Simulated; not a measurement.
# How long does CCSD(T) take for BSiHS?

BSiHS (SMILES [SiH]B=S) has 4 atoms, and is taken here as neutral and with spin multiplicity 1. A run at the CCSD(T)/def2-TZVPP level (129 basis functions) took 6.0 s, on 1 thread of an Intel Xeon 6975P-C (Granite Rapids). Every run below took under ten seconds.

Neighbour distances: B–S 1.62 Å, B–Si 2.01 Å, Si–H 1.53 Å. Single points, computed with an electronic-structure code. Hardware for each run: 1 thread of an Intel Xeon 6975P-C (Granite Rapids).

| Method | Basis | Energy (hartree) | Correlation energy (hartree) | HOMO–LUMO gap (eV) | Dipole (D) | Wall time | Notes |
| --- | --- | --- | --- | --- | --- | --- | --- |
| PBE0 | def2-TZVPD (135 functions) | −712.80914 | – | 3.29 | 1.61 | 2.3 s | also forces |
| CCSD(T) | def2-TZVPP (129 functions) | −712.12264 | −0.41262 | – | – | 6.0 s | 11 frozen orbitals |

No ratio is drawn from the two times, since the runs differ in settings.

Another geometry was used too. Neighbour distances: B–S 1.62 Å, B–Si 1.90 Å, Si–H 1.48 Å. Single point, run with an electronic-structure code. Settings: def2-SVP (55 functions); no search from other starts. r²SCAN-D4 took 0.66 s on 1 thread of an Intel Xeon 6975P-C (Granite Rapids). Result: energy −712.76619 hartree, HOMO–LUMO gap 1.13 eV.

The CCSD(T)/def2-TZVPP run was launched with `dft run input.yaml --threads 1 --pin off --max-ram 2610MiB --events-out events.jsonl --progress --plain --runs-dir runs`.

Times are wall-clock times, each measured once on a shared host, where other jobs can slow it. The program was a development build of December 2026, and later builds may differ in speed. Unless noted, its times include a search for a lower state from other starts. Results belong to these settings; their convergence is not shown here.
